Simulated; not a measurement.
What PBE and CCSD(T) cost for Tl2H2

Tl2H2 has 4 atoms, and is taken here as neutral and with spin multiplicity 3, which need not be its ground state. A run at the CCSD(T)/def2-TZVPP level (128 basis functions) finished in 31 s, on 4 threads of an Arm Neoverse V2, building on an earlier run. Every run below took under a minute.

Neighbour distances: Tl–Tl 3.04 Å, Tl–H 2.03 Å. Single points, run with an electronic-structure code. Settings: unrestricted; no search from other starts; core potential; started from an earlier run. Hardware for each run: 4 threads of an Arm Neoverse V2.

Method      Basis                       Energy (hartree)  Correlation energy (hartree)  Wall time  Notes
PBE-D4      def2-TZVP (112 functions)   −346.24242        –                             1.1 s
r²SCAN-D4   def2-TZVP (112 functions)   −346.33104        –                             2.7 s
r²SCAN0-D4  def2-TZVP (112 functions)   −346.20784        –                             3.1 s
r²SCANh-D4  def2-TZVP (112 functions)   −346.28143        –                             2.9 s
ωB97M-V     def2-TZVP (112 functions)   −345.98542        –                             7.0 s
MP2         def2-TZVP (112 functions)   −344.86312        −0.75720                      0.95 s     8 frozen orbitals
RPA@PBE     def2-TZVP (112 functions)   −345.04761        −0.98154                      1.9 s      8 frozen orbitals
CCSD(T)     def2-TZVPP (128 functions)  −344.84770        −0.74123                      31 s       8 frozen orbitals

No ratio to PBE-D4/def2-TZVP is drawn for the higher levels, because of different settings or a start from an earlier run.

The CCSD(T)/def2-TZVPP run was launched with:
    dft run in.yaml --threads 4 --pin off --events-out ev --progress --plain --max-ram 3916MiB

Each time is the wall time of a single run on a shared host, where other jobs can slow it. The times of the program are those of a development build of December 2026. The results hold for the settings shown, and need not be converged.
